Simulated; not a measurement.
# How long does r²SCAN take for Si2NH4O?

Si2NH4O (SMILES N[SiH2][Si]=O) has 8 atoms, and is taken here as neutral and with spin multiplicity 2. A run at the r²SCAN-D4/def2-SVP level (84 basis functions) took 2.9 s, on 2 threads of an Arm Neoverse V1. Every run below took under ten seconds.

Neighbour distances include: Si–Si 2.30 Å, Si–O 1.52 Å, Si–N 1.73 Å, Si–H 1.47 to 1.48 Å. Single points, computed with an electronic-structure code. Settings: unrestricted. Each run used 2 threads of an Arm Neoverse V1.

| Method | Basis | Energy (hartree) | Wall time | Notes |
| --- | --- | --- | --- | --- |
| r²SCAN-D4 | def2-SVP (84 functions) | −710.93559 | 2.9 s | no search from other starts |
| HF | STO-3G (32 functions) | −701.04771 | 0.75 s |  |

No ratio is drawn from the two times, since the runs differ in settings.

The r²SCAN-D4/def2-SVP run was launched with `dft run input.yaml --threads 2 --pin off --max-ram 4350MiB --events-out events.jsonl --progress --plain --runs-dir runs`.

Times are wall-clock times, each measured once on a shared host, where other jobs can slow it. The program was a development build of December 2026, and later builds may differ in speed. Unless noted, its times include a search for a lower state from other starts. The results hold for the settings shown, and need not be converged.
